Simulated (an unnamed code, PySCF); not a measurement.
# Timings for C3H13B2NO: r²SCAN, CCSD(T) and more

C3H13B2NO (SMILES CBCO[BH-](C)[NH3+]) has 20 atoms, and is taken here as neutral and with spin multiplicity 1. A run at the CCSD(T)/def2-SVP level (163 basis functions) needed 62 s in the unnamed code, on 2 threads of an Intel Xeon Platinum 8488C (Sapphire Rapids).

Neighbour distances include: C–O 1.39 Å, B–O 1.43 Å, B–N 1.68 Å, B–C 1.56 to 1.61 Å. Single points, run with the unnamed code. Hardware for each run: 2 threads of an Intel Xeon Platinum 8488C (Sapphire Rapids).

| Method | Basis | Energy (hartree) | Correlation energy (hartree) | Wall time | Notes |
| --- | --- | --- | --- | --- | --- |
| MP2 | def2-TZVPP (399 functions) | −301.22403 | −1.21441 | 15 s | 7 frozen orbitals |
| CCSD(T) | def2-SVP (163 functions) | −300.76814 | −1.09623 | 62 s | 7 frozen orbitals |

No ratio is drawn from the two times, since the runs differ in settings.

Another geometry was used too. Neighbour distances include: C–O 1.41 Å, B–O 1.40 Å, B–N 1.84 Å, B–C 1.57 to 1.61 Å. NMR calculation with field gradients and fields on a grid, run with PySCF 2.14.0 (with in-house routines). Settings: pcSseg-1 (184 functions); density fitting; PBE0. Result: mean C shielding 154.6 ppm, mean H shielding 29.44 ppm, HOMO–LUMO gap 6.49 eV.

Another geometry was used too. Neighbour distances include: C–O 1.41 Å, B–O 1.40 Å, B–N 1.83 Å, B–C 1.57 to 1.61 Å. Single point, run with the unnamed code. Settings: def2-SVP (163 functions); no search from other starts. r²SCAN-D4 took 2.3 s on 2 threads of an Intel Xeon Platinum 8488C (Sapphire Rapids). Result: energy −301.45002 hartree.

The CCSD(T)/def2-SVP run was launched with `dft run input.yaml --threads 2 --pin off --max-ram 5220MiB --events-out events.jsonl --progress --plain --runs-dir runs`.

Times are wall-clock times, each measured once on a shared host, where other jobs can slow it. The unnamed code was a development build of December 2026, and later builds may differ in speed. Unless noted, its times include a search for a lower state from other starts. The results hold for the settings shown, and need not be converged.
